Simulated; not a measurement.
# How long does HSE06 take for MgZn3O4?

The system is a periodic cell of composition MgZn3O4. A run at the HSE06 level (64 atoms, 1×1×1 shifted k mesh) needed 4.9 min, on 7 threads of an Arm Neoverse V2. Every run below took under ten minutes.

Cell: 64 atoms, space group P1, edges of 8.506 Å, angles of 90°, 9.62 Å³ per atom. Single point with forces, populations and analysis of states, run with an electronic-structure code. Settings: plane waves to 420 eV with PAW; a 1×1×1 shifted k mesh; no spin polarisation; symmetry off. HSE06 took 4.9 min on 7 threads of an Arm Neoverse V2. Result: gap 4.61 eV, largest force 0.079 eV/Å.

Starting cell: 64 atoms, space group P1, edges of 8.505 Å, angles of 90°, 9.61 Å³ per atom. Relaxation of the atoms and part of the cell, computed with an electronic-structure code. Further output: populations. Settings: plane waves to 420 eV with PAW; a 1×1×1 shifted k mesh; no spin polarisation; symmetry off. PBEsol took 37 s on 7 threads of an Arm Neoverse V2. Result: relaxed volume 9.62 Å³/atom, gap 2.77 eV.

The HSE06 run was launched with `dft run in.yaml --threads 7 --pin off --max-ram 13300MiB --runs-dir r --events-out ev --progress --plain`.

Each time is the wall time of a single run on a host shared with other jobs, which makes it rough. The times of the program are those of a development build of December 2026. Gaps are read on the k mesh, which can miss the band edges. The 1×1×1 mesh is coarse, and a denser one would cost more. Results belong to these settings; their convergence is not shown here.
